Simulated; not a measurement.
# Timings for Ge2H6O2: PBE, CCSD(T) and more

Ge2H6O2 (SMILES [OH][GeH]([OH])[GeH3]) has 10 atoms, and is taken here as neutral and with spin multiplicity 1. A run at the CCSD(T)/def2-TZVPP level (242 basis functions) finished in 7.0 s, on one NVIDIA H100 GPU and 2 threads of an AMD EPYC 7R13 (Zen 3).

Neighbour distances: Ge–Ge 2.42 Å, Ge–O 1.78 to 1.79 Å, Ge–H 1.53 to 1.55 Å, O–H 0.96 Å. Single points, computed with an electronic-structure code.

| Method | Basis | Energy (hartree) | Correlation energy (hartree) | HOMO–LUMO gap (eV) | Dipole (D) | Wall time | Hardware | Notes |
| --- | --- | --- | --- | --- | --- | --- | --- | --- |
| PBE-D4 | def2-TZVPP (242 functions) | −4307.39393 | – | 5.78 | 1.87 | 4.5 s | 2 threads, AMD EPYC 7R13 (Zen 3) | also forces |
| r²SCAN-D4 | def2-TZVPP (242 functions) | −4308.09631 | – | 6.45 | 1.93 | 8.0 s | 2 threads, AMD EPYC 7R13 (Zen 3) | also forces |
| B3LYP-D4 | def2-TZVPP (242 functions) | −4308.29559 | – | 7.49 | 1.97 | 10 s | 2 threads, AMD EPYC 7R13 (Zen 3) | also forces |
| PBE0-D4 | def2-TZVPP (242 functions) | −4307.50410 | – | 7.97 | – | 7.0 s | 2 threads, AMD EPYC 7R13 (Zen 3) |  |
| ωB97M-V | def2-TZVPP (242 functions) | −4307.89495 | – | 11.79 | 1.98 | 21 s | 2 threads, AMD EPYC 7R13 (Zen 3) | also forces |
| B2PLYP | def2-TZVPP (242 functions) | −4307.35016 | – | – | – | 11 s | 2 threads, AMD EPYC 7R13 (Zen 3) | 20 frozen orbitals |
| MP2 | def2-QZVPP (472 functions) | −4305.74382 | −1.57344 | – | – | 7.5 s | 1 × NVIDIA H100 + 2 threads, AMD EPYC 7R13 (Zen 3) | 20 frozen orbitals |
| CCSD(T) | def2-TZVPP (242 functions) | −4305.13927 | −1.06099 | – | – | 7.0 s | 1 × NVIDIA H100 + 2 threads, AMD EPYC 7R13 (Zen 3) | 20 frozen orbitals |

On like hardware and at like settings, r²SCAN-D4/def2-TZVPP took about 1.8 times as long as PBE-D4/def2-TZVPP, and ωB97M-V/def2-TZVPP about 4.7 times. No ratio to PBE-D4/def2-TZVPP is drawn for some of the others, since the runs differ in hardware or settings. A busy host probably lengthened the run of CCSD(T)/def2-TZVPP.

Neighbour distances at the start: Ge–Ge 2.40 Å, Ge–O 1.74 to 1.76 Å, Ge–H 1.49 to 1.53 Å, O–H 0.95 to 0.96 Å. Geometry optimisation, run with an electronic-structure code. Settings: def2-TZVP (194 functions). PBE0-D4 took 32 s on one NVIDIA H100 GPU and 2 threads of an AMD EPYC 7R13 (Zen 3). Result: energy −4307.50000 hartree, dipole 2.04 D.

The CCSD(T)/def2-TZVPP run was launched with `dft run in.yaml --threads 2 --pin off --events-out ev --progress --plain --max-ram 32768MiB --backend cuda --devices 0, --max-vram 18GiB`.

Each time is the wall time of a single run on a shared host, where other jobs can slow it. Other jobs may have used the GPU too. The times of the program are those of a development build of December 2026. Unless noted, its times include a search for a lower state from other starts. The results hold for the settings shown, and need not be converged.
